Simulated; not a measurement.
# Si8H15: results and run times by method

Si8H15 has 23 atoms, and is taken here with a charge of −1 and with spin multiplicity 3, which need not be its ground state. A run at the B3LYP-D4/def2-TZVP level (386 basis functions) finished in 47 s, on 4 threads of an Arm Neoverse V2, building on an earlier run. Every run below took under a minute.

Neighbour distances: Si–Si 2.34 to 2.36 Å, Si–H 1.51 Å. Single points, computed with an electronic-structure code. Settings: def2-TZVP (386 functions); unrestricted; no search from other starts. Each one ran with 4 threads of an Arm Neoverse V2.
- PBE-D4 (started from an earlier run): 22 s; energy −2323.82930 hartree
- B3LYP-D4 (started from an earlier run): 47 s; energy −2325.22506 hartree
- PBE0-D4: 58 s; energy −2324.05987 hartree

No ratio to PBE-D4 is drawn for B3LYP-D4 or PBE0-D4, because of different settings or a start from an earlier run. The highest filled level lies above zero in at least one run, where the extra charge is then held only by the finite basis.

The B3LYP-D4 run was launched with `dft run in.yaml --threads 4 --pin off --events-out ev --progress --plain --max-ram 6963MiB`.

Times are wall-clock times, each measured once on a shared host, where other jobs can slow it. The times of the program are those of a development build of December 2026. The results hold for the settings shown, and need not be converged.
